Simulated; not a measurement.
What r²SCAN and HSE06 cost for LaCuS2

The system is a crystal of composition LaCuS2. A run at the HSE06 level (16 atoms, 2×2×2 k mesh) finished in 5.2 min, on 6 threads of an Intel Xeon Platinum 8259CL (Cascade Lake). Every run below took under ten minutes.

Cell: 16 atoms, space group P2_1/c, edges of 6.611, 7.311 and 6.944 Å, angles of 90°, 98° and 90°, 20.77 Å³ per atom. Single points with forces, stress, DOS, Bader charges, populations and fields on a grid, computed with an electronic-structure code. Settings: no spin polarisation. Hardware for each run: 6 threads of an Intel Xeon Platinum 8259CL (Cascade Lake).

Method  Basis                         k mesh  Gap (eV)  Pressure (GPa)  Largest force (eV/Å)  Wall time  Notes
r²SCAN  PAW (an earlier set), 500 eV  4×4×4   1.51      −0.1            0.038                 97 s       also bands on a path
HSE06   PAW (an earlier set), 420 eV  2×2×2   2.17      0.2             0.223                 5.2 min    also bands on a path
PBE0    PAW (an earlier set), 420 eV  2×2×2   2.88      0.2             0.221                 3.0 min

No ratio to r²SCAN is drawn for HSE06 or PBE0, since the runs differ in settings.

Starting cell: 16 atoms, space group P2_1/c, edges of 6.646, 7.325 and 6.938 Å, angles of 90°, 98.7° and 90°, 20.86 Å³ per atom. Relaxation of cell and atoms, run with an electronic-structure code. Settings: plane waves to 500 eV with PAW (an earlier set); a 2×2×2 k mesh; no spin polarisation. r²SCAN took 75 s on 6 threads of an Intel Xeon Platinum 8259CL (Cascade Lake). Result: relaxed volume 20.77 Å³/atom, gap 1.51 eV.

The HSE06 run was launched with:
    dft run input.yaml --threads 6 --pin off --max-ram 14336MiB --backend cpu --events-out ev --progress --plain --runs-dir out

Each time is the wall time of a single run on a shared host, where other jobs can slow it. The program was a development build of December 2026, and later builds may differ in speed. Gaps are read on the k mesh, which can miss the band edges. Results belong to these settings; their convergence is not shown here.
